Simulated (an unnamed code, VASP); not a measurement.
How long does HSE06 take for Cd5Sn2Te5?

The system is an interface cell of composition Cd5Sn2Te5. A run at the HSE06 level (12 atoms, 4×3×1 k mesh) finished in 2.0 min in the unnamed code, on 7 threads of an Arm Neoverse V2.

Cell: 12 atoms, edges of 4.624, 6.540 and 13.816 Å, angles of 90°. Single points with forces, populations and analysis of states, run with the unnamed code. Settings: a 4×3×1 k mesh; no spin polarisation. Hardware for each run: 7 threads of an Arm Neoverse V2.

Method  Basis        Gap (eV)  Largest force (eV/Å)  Wall time
r²SCAN  PAW, 500 eV  0.68      0.111                 11 s
HSE06   PAW, 420 eV  1.02      0.167                 2.0 min

No ratio is drawn from the two times, since the runs differ in settings.

The cell is the same as above. Single points with forces and stress, computed with VASP 6.6.1. Settings: no spin polarisation.

Method  Basis                       k mesh  Gap (eV)  Largest force (eV/Å)  Hardware
PBEsol  PAW (Cd, Sn_d, Te), 400 eV  6×4×2   0.18      0.016                 1 MPI rank, AMD EPYC (Zen 5)
r²SCAN  PAW (Cd, Sn_d, Te), 440 eV  4×3×1   0.67      0.123                 1 MPI rank, Intel Xeon Platinum 8488C (Sapphire Rapids)

r²SCAN includes a first step with PBE.

Each step of the r²SCAN (VASP) run was launched with:
    mpirun -np 1 vasp_std > vasp.out

Times are wall-clock times, each measured once on a shared host, where other jobs can slow it. The unnamed code was a development build of December 2026, and later builds may differ in speed. Gaps lie between the cell's highest filled and lowest empty level on the k mesh. Results belong to these settings; their convergence is not shown here.
